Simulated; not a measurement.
# CH4KNSi: results and run times by method

CH4KNSi (SMILES [SiH3]N=[CH][K]) has 8 atoms, and is taken here as neutral and with spin multiplicity 1. A run at the r²SCAN-D4/def2-SVP level (90 basis functions) finished in 0.72 s, on 2 threads of an AMD EPYC 9R45 (Zen 5). Every run below took under ten seconds.

Neighbour distances include: K–C 2.81 Å, Si–N 1.70 Å, C–N 1.27 Å, Si–H 1.46 to 1.48 Å. Single points, computed with an electronic-structure code. Each run used 2 threads of an AMD EPYC 9R45 (Zen 5).
- r²SCAN-D4 (def2-SVP, 90 functions; no search from other starts): 0.72 s; energy −984.25834 hartree
- HF (STO-3G, 36 functions): 0.10 s; energy −972.06187 hartree

No cost ratio is given, since the runs differ in settings.

The r²SCAN-D4/def2-SVP run was launched with `dft run input.yaml --threads 2 --pin off --max-ram 4350MiB --events-out events.jsonl --progress --plain --runs-dir runs`.

Each time is the wall time of a single run on a host shared with other jobs, which makes it rough. The program was a development build of December 2026, and later builds may differ in speed. Unless noted, its times include a search for a lower state from other starts. Results belong to these settings; their convergence is not shown here.
